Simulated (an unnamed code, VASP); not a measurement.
# What r²SCAN cost for RbN3Te2

The system is a crystal of composition RbN3Te2. A relaxation of cell and atoms at the r²SCAN+rVV10 level (6 atoms, 4×4×8 k mesh) took 1.8 min in the unnamed code, on 2 threads of an Intel Xeon Platinum 8259CL (Cascade Lake).

Starting cell: 6 atoms, space group Cmmm, edges of 6.456, 6.456 and 3.341 Å, angles of 90°, 90° and 123.6°, 19.33 Å³ per atom. Relaxation of cell and atoms, computed with the unnamed code. Settings: plane waves to 500 eV with PAW; a 4×4×8 k mesh; no spin polarisation. r²SCAN+rVV10 took 1.8 min on 2 threads of an Intel Xeon Platinum 8259CL (Cascade Lake). Result: relaxed volume 19.82 Å³/atom, no gap.

The cell is the same as at the start above. Single point with forces, stress and fields on a grid, run with VASP 6.6.1. Settings: plane waves to 600 eV with PAW (N, Rb_sv, Te); a 4×4×4 k mesh; no spin polarisation; PBEsol. Result: no gap, pressure −0.1 GPa, largest force 0.014 eV/Å.

The r²SCAN+rVV10 run was launched with `dft run input.yaml --threads 2 --pin off --max-ram 2211MiB --backend cpu --events-out ev --progress --plain --runs-dir out`.

Each time is the wall time of a single run on a shared host, where other jobs can slow it. The unnamed code was a development build of December 2026, and later builds may differ in speed. The 4×4×4 mesh is coarse, and a denser one would cost more. Results belong to these settings; their convergence is not shown here.
